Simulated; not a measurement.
# How long does HSE06 take for Ga49N47?

The system is a supercell of composition Ga49N47 with a charge of +2 per cell. A run at the HSE06 level (96 atoms, 1×1×1 shifted k mesh) took 38 s, on one NVIDIA GB200 GPU and 8 threads of an Arm Neoverse V2. Every run below took under a minute.

Cell: 96 atoms, edges of 9.548, 11.025 and 10.371 Å, angles of 90°, 11.37 Å³ per atom. Single point with forces, populations and analysis of states, computed with an electronic-structure code. Settings: plane waves to 420 eV with PAW; a 1×1×1 shifted k mesh; no spin polarisation; symmetry off. HSE06 took 38 s on one NVIDIA GB200 GPU and 8 threads of an Arm Neoverse V2. Result: gap 1.09 eV, largest force 0.356 eV/Å.

Starting cell: 96 atoms, edges of 9.548, 11.025 and 10.371 Å, angles of 90°, 11.37 Å³ per atom. Its atoms' positions may differ from those above. Relaxation of the atoms, computed with an electronic-structure code. Further output: populations. Settings: plane waves to 420 eV with PAW; a 1×1×1 shifted k mesh; no spin polarisation; symmetry off. PBEsol took 11 s on one NVIDIA GB200 GPU and 8 threads of an Arm Neoverse V2. Result: gap 0.43 eV.

The HSE06 run was launched with `dft run in.yaml --threads 8 --pin off --max-ram 118750MiB --runs-dir r --events-out ev --progress --plain --backend cuda --devices 0, --max-vram 170GiB`.

Each time is the wall time of a single run on a shared host, where other jobs can slow it. Other jobs may have used the GPU too. The program was a development build of December 2026, and later builds may differ in speed. Gaps lie between the cell's highest filled and lowest empty level on the k mesh. Results belong to these settings; their convergence is not shown here.
